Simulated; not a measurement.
# Timings for AgBiS2: PBE, HSE06 and more

The system is a crystal of composition AgBiS2. A run at the HSE06 level (4 atoms, 4×4×4 k mesh) needed 20 s, on 4 threads of an Arm Neoverse V1. Every run below took under a minute.

Cell: 4 atoms, space group R-3m, edges of 6.749 Å, angles of 34.7°, 22.26 Å³ per atom. Single points with forces and stress, run with an electronic-structure code. Settings: no spin polarisation.

| Method | Basis | k mesh | Gap (eV) | Pressure (GPa) | Largest force (eV/Å) | Wall time | Hardware | Notes |
| --- | --- | --- | --- | --- | --- | --- | --- | --- |
| PBE | PAW, 420 eV | 8×8×8 | 0.52 | 1.1 | 0.111 | 4.9 s | 2 threads, Arm Neoverse V2 | also bands on a path |
| r²SCAN | PAW, 500 eV | 6×6×6 | 0.90 | 0.0 | 0.002 | 3.6 s | 4 threads, Arm Neoverse V1 |  |
| HSE06 | PAW, 420 eV | 4×4×4 | 1.14 | −0.2 | 0.177 | 20 s | 4 threads, Arm Neoverse V1 |  |

No ratio to PBE is drawn for r²SCAN or HSE06, since the runs differ in hardware and settings.

Starting cell: 4 atoms, space group R-3m, edges of 6.781 Å, angles of 34.7°, 22.60 Å³ per atom. Relaxations of cell and atoms, run with an electronic-structure code. Settings: a 6×6×6 k mesh; no spin polarisation. Each one ran with 2 threads of an Arm Neoverse V2.

| Method | Basis | Relaxed volume (Å³/atom) | Gap (eV) | Wall time | Notes |
| --- | --- | --- | --- | --- | --- |
| PBEsol | PAW, 420 eV | 21.24 | 0.46 | 15 s | also fields on a grid |
| r²SCAN | PAW, 500 eV | 22.26 | 0.90 | 30 s |  |

No ratio is drawn from the two times, since the runs differ in settings.

The HSE06 run was launched with `dft run input.yaml --threads 4 --pin off --max-ram 3686MiB --backend cpu --events-out ev --progress --plain --runs-dir out`.

Each time is the wall time of a single run on a shared host, where other jobs can slow it. The times of the program are those of a development build of December 2026. Gaps are read on the k mesh, which can miss the band edges. The results hold for the settings shown, and need not be converged.
